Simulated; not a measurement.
What HF and r²SCAN cost for C4H6FNa

C4H6FNa has 12 atoms, and is taken here as neutral and with spin multiplicity 1. A run at the r²SCAN-D4/def2-SVP level (115 basis functions) finished in 2.3 s, on 2 threads of an Arm Neoverse V2. Every run below took under ten seconds.

Neighbour distances include: Na–F 2.09 Å, Na–C 2.28 to 2.59 Å, C–F 1.45 Å, C–C 1.51 to 1.55 Å. Single points, run with an electronic-structure code. Each one ran with 2 threads of an Arm Neoverse V2.

Method     Basis                     Energy (hartree)  Wall time  Notes
r²SCAN-D4  def2-SVP (115 functions)  −417.69966        2.3 s      no search from other starts
HF         STO-3G (40 functions)     −410.97526        0.16 s

No ratio is drawn from the two times, since the runs differ in settings.

The r²SCAN-D4/def2-SVP run was launched with:
    dft run input.yaml --threads 2 --pin off --max-ram 4350MiB --events-out events.jsonl --progress --plain --runs-dir runs

Times are wall-clock times, each measured once on a host shared with other jobs, which makes it rough. The times of the program are those of a development build of December 2026. Unless noted, its times include a search for a lower state from other starts. Results belong to these settings; their convergence is not shown here.
